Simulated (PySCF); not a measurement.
# What PBE0 and B3LYP cost for C8H10S

C8H10S (SMILES Cc1ccc(C)c(S)c1) has 19 atoms, and is taken here as neutral and with spin multiplicity 1. A TDDFT calculation at the B3LYP/def2-SVPD level (267 basis functions) finished in 75 s in PySCF, on 1 thread of an Arm Neoverse V1.

Neighbour distances: C–S 1.78 Å, C–C 1.39 to 1.50 Å, S–H 1.35 Å, C–H 1.09 to 1.10 Å. TDDFT calculation with polarisability, run with PySCF 2.14.0 (with in-house routines). Settings: def2-SVPD (267 functions); density fitting; continuum solvent, chloroform. B3LYP (6 singlets) took 75 s on 1 thread of an Arm Neoverse V1. Result: lowest singlet excitation 4.84 eV, HOMO–LUMO gap 5.63 eV.

The geometry is the same as above. NMR calculation, computed with PySCF 2.14.0 (with in-house routines). Settings: pcSseg-1 (210 functions); density fitting; continuum solvent, methanol. PBE0 took 34 s on 1 thread of an Arm Neoverse V1. Result: mean C shielding 75.6 ppm, mean H shielding 27.21 ppm, HOMO–LUMO gap 6.11 eV.

Times are wall-clock times, each measured once on a shared host, where other jobs can slow it. The results hold for the settings shown, and need not be converged.
